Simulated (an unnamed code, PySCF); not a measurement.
# How long does CCSD(T) take for C5H10?

C5H10 (SMILES CC=CCC) has 15 atoms, and is taken here as neutral and with spin multiplicity 3, which need not be its ground state. A run at the CCSD(T)/cc-pVDZ level (120 basis functions) finished in 7.5 min in the unnamed code, on 1 thread of an Arm Neoverse V2.

Neighbour distances: C–C 1.33 to 1.52 Å, C–H 1.09 to 1.10 Å. Single points, run with the unnamed code. Settings: cc-pVDZ (120 functions); unrestricted. Each one ran with 1 thread of an Arm Neoverse V2.

| Method | Energy (hartree) | Correlation energy (hartree) | Wall time | Notes |
| --- | --- | --- | --- | --- |
| PBE | −196.08759 | – | 18 s |  |
| revPBE | −196.31454 | – | 18 s |  |
| r²SCAN | −196.25802 | – | 37 s |  |
| HF | −195.02835 | – | 9.0 s |  |
| B3LYP | −196.37931 | – | 24 s |  |
| BHLYP | −196.25314 | – | 26 s |  |
| PBE0 | −196.13633 | – | 26 s |  |
| B2PLYP | −196.13163 | – | 28 s | 5 frozen orbitals |
| MP2 | −195.68696 | −0.65861 | 10 s | 5 frozen orbitals |
| CCSD(T) | −195.78356 | −0.75521 | 7.5 min | 5 frozen orbitals |

No ratio to PBE is drawn for the higher levels, because of different settings or searches for a lower state. MP2 gives 87 % of the correlation energy of CCSD(T).

Another geometry was used too. Neighbour distances: C–C 1.32 to 1.53 Å, C–H 1.08 to 1.10 Å. Single points, run with PySCF 2.14.0. Settings: cc-pVDZ (120 functions); unrestricted. Hardware for each run: 1 thread of an Intel Xeon 6975P-C (Granite Rapids).

| Method | Energy (hartree) | Dipole (D) | Notes |
| --- | --- | --- | --- |
| PBE | −196.08410 | 0.17 |  |
| r²SCAN | −196.25498 | 0.12 |  |
| B3LYP | −196.37622 | 0.13 |  |
| B2PLYP | −196.12865 | – | 5 frozen orbitals |

The CCSD(T) run was launched with `dft run run.yaml --threads 1 --pin off --max-ram 3480MiB --events-out events.jsonl --progress --plain --runs-dir runs`.

Each time is the wall time of a single run on a host shared with other jobs, which makes it rough. The times of the unnamed code are those of a development build of December 2026. Unless noted, its times include a search for a lower state from other starts. Results belong to these settings; their convergence is not shown here.
